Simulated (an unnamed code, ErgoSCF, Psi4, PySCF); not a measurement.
# How long does CCSDT take for H2?

H2 has 2 atoms, and is taken here with a charge of +1 and with spin multiplicity 2. A run at the CCSDT/aug-cc-pVTZ level (46 basis functions) needed 1.3 s in PySCF, on 1 thread of an Arm Neoverse V1.

No bond of normal length joins H and H, which come within 1.03 Å. Single points, computed with PySCF 2.14.0. Settings: unrestricted.

| Method | Basis | Energy (hartree) | Correlation energy (hartree) | Wall time | Hardware |
| --- | --- | --- | --- | --- | --- |
| PBE | aug-cc-pVTZ (46 functions) | −0.60806 | – | 1.6 s | 1 thread, Arm Neoverse V1 |
| revPBE | aug-cc-pVTZ (46 functions) | −0.61386 | – | 1.6 s | 1 thread, Arm Neoverse V1 |
| M06-L | aug-cc-pVTZ (46 functions) | −0.61278 | – | 3.9 s | 1 thread, Arm Neoverse V1 |
| r²SCAN | aug-cc-pVTZ (46 functions) | −0.60725 | – | 3.3 s | 1 thread, Arm Neoverse V1 |
| HF | 3-21G (4 functions) | −0.58303 | – | 0.60 s | 1 thread, Arm Neoverse V1 |
| B3LYP | aug-cc-pVTZ (46 functions) | −0.60907 | – | 1.7 s | 1 thread, Arm Neoverse V1 |
| M06-2X | aug-cc-pVTZ (46 functions) | −0.60286 | – | 3.6 s | 1 thread, Arm Neoverse V1 |
| PBE0 | aug-cc-pVTZ (46 functions) | −0.60813 | – | 1.6 s | 1 thread, Arm Neoverse V1 |
| B2PLYP | aug-cc-pVTZ (46 functions) | −0.60355 | – | 1.8 s | 1 thread, Arm Neoverse V1 |
| MP2 | def2-TZVP (12 functions) | −0.60091 | 0.00000 | 0.52 s | 1 thread, Intel Xeon Platinum 8488C (Sapphire Rapids) |
| CISD | def2-TZVP (12 functions) | −0.60091 | 0.00000 | 0.56 s | 1 thread, Intel Xeon Platinum 8488C (Sapphire Rapids) |
| CCSD(T) | aug-cc-pVTZ (46 functions) | −0.60211 | 0.00000 | 1.9 s | 1 thread, Arm Neoverse V1 |
| CCSDT | aug-cc-pVTZ (46 functions) | −0.60211 | 0.00000 | 1.3 s | 1 thread, Arm Neoverse V1 |

With matching settings and hardware, M06-2X/aug-cc-pVTZ took about as long as M06-L/aug-cc-pVTZ. No ratio to M06-L/aug-cc-pVTZ is drawn for the other higher levels, because of different hardware or settings or a very short run.

Another geometry was used too. No bond of normal length joins H and H, which come within 1.10 Å. Single points, run with the unnamed code. Settings: def2-TZVPP (28 functions); unrestricted. Each run used 2 threads of an AMD EPYC 7R13 (Zen 3).

| Method | Energy (hartree) | Notes |
| --- | --- | --- |
| BLYP-D4 | −0.60750 |  |
| B97M-V | −0.59725 |  |
| HF | −0.60197 |  |
| PBE0-D4 | −0.60914 |  |
| B2PLYP | −0.60413 | no frozen orbitals |

No ratio to BLYP-D4 is drawn for B97M-V, PBE0-D4 or B2PLYP, because of searches for a lower state.

No bond of normal length joins H and H, which come within 1.03 Å. Single points, computed with Psi4 1.11. Settings: unrestricted. Each run used 1 thread of an AMD EPYC 7B13 (Zen 3).

| Method | Basis | Energy (hartree) | Notes |
| --- | --- | --- | --- |
| PW86PBE | 3ZaPa-NR (36 functions) | −0.61369 | DKH2; density fitting; also forces |
| B3LYP | 6-31G* (4 functions) | −0.59714 |  |

The geometry is the same as just above. Single points, computed with ErgoSCF 3.8. Settings: unrestricted. Each run used 1 thread of an AMD EPYC 9R45 (Zen 5).

| Method | Basis | Energy (hartree) |
| --- | --- | --- |
| KT2 | aug-cc-pV(T+d)Z (46 functions) | −0.60164 |
| CAM-B3LYP | pc-3 (68 functions) | −0.60404 |

The CCSDT/aug-cc-pVTZ run was launched with `OMP_NUM_THREADS=1 python job.py`.

Each time is the wall time of a single run on a host shared with other jobs, which makes it rough. The results hold for the settings shown, and need not be converged.
